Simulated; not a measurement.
How long does CCSD(T) take for C3H6OS2?

C3H6OS2 (SMILES O=CC(S)CS) has 12 atoms, and is taken here as neutral and with spin multiplicity 1. A run at the CCSD(T)/def2-SVP level (122 basis functions) needed 21 s, on 2 threads of an Arm Neoverse V2. Every run below took under a minute.

Neighbour distances include: C–S 1.84 to 1.85 Å, C–O 1.22 Å, C–C 1.52 to 1.53 Å, S–H 1.36 to 1.38 Å. Single points, run with an electronic-structure code. Each one ran with 2 threads of an Arm Neoverse V2.

Method   Basis                       Energy (hartree)  Correlation energy (hartree)  Wall time  Notes
MP2      def2-TZVPP (292 functions)  −988.18893        −1.09241                      12 s       14 frozen orbitals
CCSD(T)  def2-SVP (122 functions)    −987.55523        −0.95464                      21 s       14 frozen orbitals

No ratio is drawn from the two times, since the runs differ in settings.

Another geometry was used too. Neighbour distances include: C–S 1.83 to 1.84 Å, C–O 1.20 Å, C–C 1.50 to 1.52 Å, S–H 1.33 to 1.34 Å. Single point, run with an electronic-structure code. Settings: def2-SVP (122 functions); no search from other starts. r²SCAN-D4 took 2.9 s on 2 threads of an Arm Neoverse V2. Result: energy −988.97028 hartree.

The CCSD(T)/def2-SVP run was launched with:
    dft run input.yaml --threads 2 --pin off --max-ram 4350MiB --events-out events.jsonl --progress --plain --runs-dir runs

Each time is the wall time of a single run on a shared host, where other jobs can slow it. The times of the program are those of a development build of December 2026. Unless noted, its times include a search for a lower state from other starts. The results hold for the settings shown, and need not be converged.
